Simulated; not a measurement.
# What PBE and CCSD(T) cost for CH6AlClHfO4

CH6AlClHfO4 has 14 atoms, and is taken here as neutral and with spin multiplicity 1. A run at the CCSD(T)/def2-TZVPP level (379 basis functions) took 16 s, on one NVIDIA H100 GPU and 4 threads of an AMD EPYC 7R13 (Zen 3).

Neighbour distances include: Hf–Al 3.62 Å, Hf–O 1.93 to 1.95 Å, Al–Cl 2.11 Å, Al–O 1.68 Å. The geometry need not be a minimum. Single points, computed with an electronic-structure code. Settings: core potential. Hardware for each run: one NVIDIA H100 GPU and 4 threads of an AMD EPYC 7R13 (Zen 3).

| Method | Basis | Energy (hartree) | Correlation energy (hartree) | HOMO–LUMO gap (eV) | Wall time | Notes |
| --- | --- | --- | --- | --- | --- | --- |
| BLYP-D4 | def2-TZVPP (379 functions) | −1093.81171 | – | – | 2.5 s |  |
| PBE-D4 | def2-TZVPP (379 functions) | −1093.20192 | – | – | 2.3 s |  |
| B97M-V | def2-TZVPP (379 functions) | −1093.61268 | – | – | 4.7 s |  |
| r²SCAN-D4 | def2-TZVPP (379 functions) | −1093.67794 | – | – | 3.4 s |  |
| B3LYP-D4 | def2-TZVPP (379 functions) | −1093.95246 | – | – | 2.1 s |  |
| PBE0-D4 | def2-TZVPP (379 functions) | −1093.22959 | – | 8.00 | 2.6 s |  |
| ωB97M-V | def2-TZVPP (379 functions) | −1093.65371 | – | – | 5.5 s |  |
| B2PLYP | def2-TZVPP (379 functions) | −1093.30589 | – | – | 4.5 s | 15 frozen orbitals |
| MP2 | def2-QZVPP (686 functions) | −1092.25406 | −1.88297 | – | 4.8 s | 15 frozen orbitals |
| RPA@PBE | def2-TZVPP (379 functions) | −1092.86299 | −2.64022 | – | 6.0 s | 15 frozen orbitals |
| CCSD(T) | def2-TZVPP (379 functions) | −1092.14665 | −1.81274 | – | 16 s | 15 frozen orbitals |

No ratio to PBE-D4/def2-TZVPP is drawn for the higher levels, because of different settings or a GPU on a shared host.

The CCSD(T)/def2-TZVPP run was launched with `dft run in.yaml --threads 4 --pin off --events-out ev --progress --plain --max-ram 63488MiB --backend cuda --devices 0, --max-vram 37GiB`.

Each time is the wall time of a single run on a host shared with other jobs, which makes it rough. Other jobs may have used the GPU too. The program was a development build of December 2026, and later builds may differ in speed. Unless noted, its times include a search for a lower state from other starts. Results belong to these settings; their convergence is not shown here.
